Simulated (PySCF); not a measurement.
# Timings for C2H7OP: PBE, CCSD(T) and more

C2H7OP has 11 atoms, and is taken here as neutral and with spin multiplicity 1. A run at the CCSD(T)/def2-TZVPP level (233 basis functions) needed 15 min in PySCF, on 2 threads of an Intel Xeon Platinum 8259CL (Cascade Lake).

Neighbour distances: P–O 1.65 Å, C–P 1.83 Å, O–H 0.96 Å, C–H 1.09 to 1.10 Å. Single points, run with PySCF 2.14.0. Settings: def2-TZVPP (233 functions); density fitting. Hardware for each run: 2 threads of an Intel Xeon Platinum 8259CL (Cascade Lake).

| Method | Energy (hartree) | Correlation energy (hartree) | HOMO–LUMO gap (eV) | Dipole (D) | Wall time | Notes |
| --- | --- | --- | --- | --- | --- | --- |
| PBE-D4 | −496.75570 | – | 5.19 | 2.47 | 18 s |  |
| SVWN5 | −494.54436 | – | 5.08 | 2.57 | 13 s |  |
| r²SCAN-D4 | −496.99096 | – | 5.82 | 2.58 | 29 s |  |
| B3LYP-D4 | −497.14238 | – | 6.79 | 2.50 | 14 s |  |
| PBE0-D4 | −496.80026 | – | 7.28 | 2.58 | 14 s |  |
| ωB97M-V | −497.00877 | – | 11.06 | 2.50 | 83 s |  |
| B2PLYP | −496.85186 | – | – | – | 15 s | 8 frozen orbitals |
| MP2 | −496.26654 | −0.75235 | – | – | 3.0 s | 8 frozen orbitals |
| CCSD(T) | −496.34034 | −0.82614 | – | – | 15 min | 8 frozen orbitals |

With matching settings and hardware, ωB97M-V took about 4.5 times as long as PBE-D4, B2PLYP about 0.80 times and CCSD(T) about 50 times. A ratio under one can come from fewer iterations or a quieter host. No ratio to PBE-D4 is drawn for MP2, because of a very short run. MP2 gives 91 % of the correlation energy of CCSD(T).

The CCSD(T) run was launched with `python input.py`.

Each time is the wall time of a single run on a shared host, where other jobs can slow it. The results hold for the settings shown, and need not be converged.
